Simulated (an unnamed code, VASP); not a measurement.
In7Ga3N10: PBEsol and HSE06

The system is an interface cell of composition In7Ga3N10. A run at the HSE06 level (20 atoms, 4×4×1 k mesh) took 1.8 min in the unnamed code, on 7 threads of an Arm Neoverse V2.

Cell: 20 atoms, edges of 3.181, 3.181 and 26.200 Å, angles of 90°. Single point with forces, populations and analysis of states, run with the unnamed code. Settings: plane waves to 420 eV with PAW; a 4×4×1 k mesh; no spin polarisation. HSE06 took 1.8 min on 7 threads of an Arm Neoverse V2. Result: gap 0.77 eV, largest force 0.118 eV/Å.

The cell is the same as above. Single point with forces and stress, computed with VASP 6.6.1. Settings: plane waves to 520 eV with PAW (Ga_d, In_d, N); a 6×6×1 k mesh; no spin polarisation; PBEsol. Result: no gap, largest force 0.035 eV/Å.

The HSE06 run was launched with:
    dft run in.yaml --threads 7 --pin off --max-ram 13300MiB --runs-dir r --events-out ev --progress --plain

Each time is the wall time of a single run on a host shared with other jobs, which makes it rough. The unnamed code was a development build of December 2026, and later builds may differ in speed. Gaps lie between the cell's highest filled and lowest empty level on the k mesh. The results hold for the settings shown, and need not be converged.
